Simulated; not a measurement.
# How long does CCSD(T) take for CBrO?

CBrO (SMILES O=[C-]Br) has 3 atoms, and is taken here with a charge of −1 and with spin multiplicity 3, which need not be its ground state. A run at the CCSD(T)/def2-TZVPPD level (134 basis functions) finished in 2.7 min, on 2 threads of an AMD EPYC (Zen 3). Every run below took under five minutes.

Neighbour distances: C–Br 2.24 Å, C–O 1.22 Å. Single points, computed with an electronic-structure code. Settings: unrestricted. Each run used 2 threads of an AMD EPYC (Zen 3).
- PBE0 (def2-TZVPD, 134 functions; also forces): 28 s; energy −2687.04752 hartree
- CCSD(T) (def2-TZVPPD, 134 functions; 11 frozen orbitals): 2.7 min; energy −2685.80595 hartree, correlation energy −0.67652 hartree

No cost ratio is given, since the runs differ in settings. The highest filled level lies above zero in at least one run, where the extra charge is then held only by the finite basis.

The CCSD(T)/def2-TZVPPD run was launched with `dft run input.yaml --threads 2 --pin off --max-ram 4350MiB --events-out events.jsonl --progress --plain --runs-dir runs`.

Each time is the wall time of a single run on a shared host, where other jobs can slow it. The times of the program are those of a development build of December 2026. Unless noted, its times include a search for a lower state from other starts. The results hold for the settings shown, and need not be converged.
